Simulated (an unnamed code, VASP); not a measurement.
# How long does r²SCAN take for CoO2?

The system is a crystal of composition CoO2. A relaxation of cell and atoms at the r²SCAN+U level (3 atoms, 12×12×7 k mesh) took 29 min in VASP, with 4 MPI ranks on an AMD EPYC 9R45 (Zen 5).

Starting cell: 3 atoms, space group P-3m1, edges of 2.778, 2.778 and 4.236 Å, angles of 90°, 90° and 120°, 9.43 Å³ per atom. Relaxation of cell and atoms, run with VASP 6.6.1. Further output: populations. Settings: plane waves to 660 eV with PAW (Co, O); a 12×12×7 k mesh; spin-polarised. r²SCAN+U (U = 1.65 eV on Co) took 29 min with 4 MPI ranks on an AMD EPYC 9R45 (Zen 5). Result: relaxed volume 10.24 Å³/atom, gap 1.21 eV, net moment 1.00 μB.

The time of r²SCAN+U includes a first relaxation with PBE, which took 9.6 min.

Starting cell: 3 atoms, space group P-3m1, edges of 2.817, 2.817 and 4.928 Å, angles of 90°, 90° and 120°, 11.28 Å³ per atom. Relaxation of cell and atoms, computed with the unnamed code. Further output: populations. Settings: plane waves to 420 eV with PAW; an 18×18×10 k mesh; spin-polarised; PBE-D3(BJ). Result: relaxed volume 9.96 Å³/atom, no gap, net moment 0.88 μB.

Each step of the r²SCAN+U run was launched with `mpirun -np 4 vasp_std > vasp.out`.

Each time is the wall time of a single run on a host shared with other jobs, which makes it rough. The unnamed code was a development build of December 2026. Gaps are read on the k mesh, which can miss the band edges. The results hold for the settings shown, and need not be converged.
